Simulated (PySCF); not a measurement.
# ZrAlH7O4: results and run times by method

ZrAlH7O4 has 13 atoms, and is taken here as neutral and with spin multiplicity 1. A run at the CCSD(T)/def2-SVP level (140 basis functions) needed 3.2 min in PySCF, on 2 threads of an Intel Xeon 6975P-C (Granite Rapids). Every run below took under five minutes.

Neighbour distances: Zr–O 1.92 to 1.99 Å, Al–O 1.84 Å, Al–H 1.59 to 1.78 Å, O–H 0.95 to 1.20 Å. The geometry comes from a search for a transition state. Single points, run with PySCF 2.14.0. Settings: density fitting; core potential. Each one ran with 2 threads of an Intel Xeon 6975P-C (Granite Rapids).

| Method | Basis | Energy (hartree) | Correlation energy (hartree) | HOMO–LUMO gap (eV) | Dipole (D) | Wall time | Notes |
| --- | --- | --- | --- | --- | --- | --- | --- |
| PBE-D4 | def2-TZVPP (320 functions) | −594.55195 | – | 5.12 | 4.47 | 35 s |  |
| SVWN5 | def2-TZVPP (320 functions) | −591.66414 | – | 4.97 | 4.44 | 24 s |  |
| r²SCAN-D4 | def2-TZVPP (320 functions) | −594.84769 | – | 5.86 | 4.53 | 52 s |  |
| B3LYP-D4 | def2-TZVPP (320 functions) | −595.05696 | – | 6.68 | 4.47 | 23 s |  |
| PBE0-D4 | def2-TZVPP (320 functions) | −594.54098 | – | 7.11 | 4.48 | 23 s |  |
| ωB97M-V | def2-TZVPP (320 functions) | −594.78760 | – | 10.34 | 4.59 | 1.7 min |  |
| PBE-QIDH | def2-TZVPP (320 functions) | −594.35142 | – | – | – | 22 s | 9 frozen orbitals |
| MP2 | def2-TZVPP (320 functions) | −593.80734 | −1.44025 | – | – | 7.8 s | 9 frozen orbitals |
| CCSD(T) | def2-SVP (140 functions) | −593.05526 | −1.16409 | – | – | 3.2 min | 9 frozen orbitals |

With matching settings and hardware, ωB97M-V/def2-TZVPP took about 3.0 times as long as PBE-D4/def2-TZVPP, PBE-QIDH/def2-TZVPP about 0.64 times and MP2/def2-TZVPP about 0.22 times. A ratio under one can come from fewer iterations or a quieter host. No ratio to PBE-D4/def2-TZVPP is drawn for CCSD(T)/def2-SVP, since the runs differ in settings.

The CCSD(T)/def2-SVP run was launched with `python input.py`.

Times are wall-clock times, each measured once on a shared host, where other jobs can slow it. The results hold for the settings shown, and need not be converged.
